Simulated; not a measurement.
# The cost of calculations on C3H3LiMg

C3H3LiMg (SMILES [Li][Mg][C]#CC) has 8 atoms, and is taken here as neutral and with spin multiplicity 1. A run at the CCSD(T)/def2-TZVP level (157 basis functions) needed 40 s, on 2 threads of an Arm Neoverse V1.

Neighbour distances: Mg–C 2.06 Å, Li–Mg 2.74 Å, C–C 1.23 to 1.46 Å, C–H 1.10 Å. Single points, run with an electronic-structure code. Hardware for each run: 2 threads of an Arm Neoverse V1.

| Method | Basis | Energy (hartree) | Correlation energy (hartree) | HOMO–LUMO gap (eV) | Dipole (D) | Wall time | Notes |
| --- | --- | --- | --- | --- | --- | --- | --- |
| PBE0 | def2-TZVPD (190 functions) | −323.42896 | – | 3.42 | 5.56 | 5.4 s | also forces |
| CCSD(T) | def2-TZVP (157 functions) | −323.15912 | −0.75948 | – | – | 40 s | 4 frozen orbitals |

No cost ratio is given, since the runs differ in settings.

Another geometry was used too. Neighbour distances: Mg–C 2.16 Å, Li–Mg 2.55 Å, C–C 1.21 to 1.47 Å, C–H 1.09 Å. Single point, run with an electronic-structure code. Settings: def2-SVP (84 functions); no search from other starts. r²SCAN-D4 took 1.4 s on 2 threads of an Arm Neoverse V1. Result: energy −323.37988 hartree.

The CCSD(T)/def2-TZVP run was launched with `dft run input.yaml --threads 2 --pin off --max-ram 4350MiB --events-out events.jsonl --progress --plain --runs-dir runs`.

Times are wall-clock times, each measured once on a host shared with other jobs, which makes it rough. The program was a development build of December 2026, and later builds may differ in speed. Unless noted, its times include a search for a lower state from other starts. The results hold for the settings shown, and need not be converged.
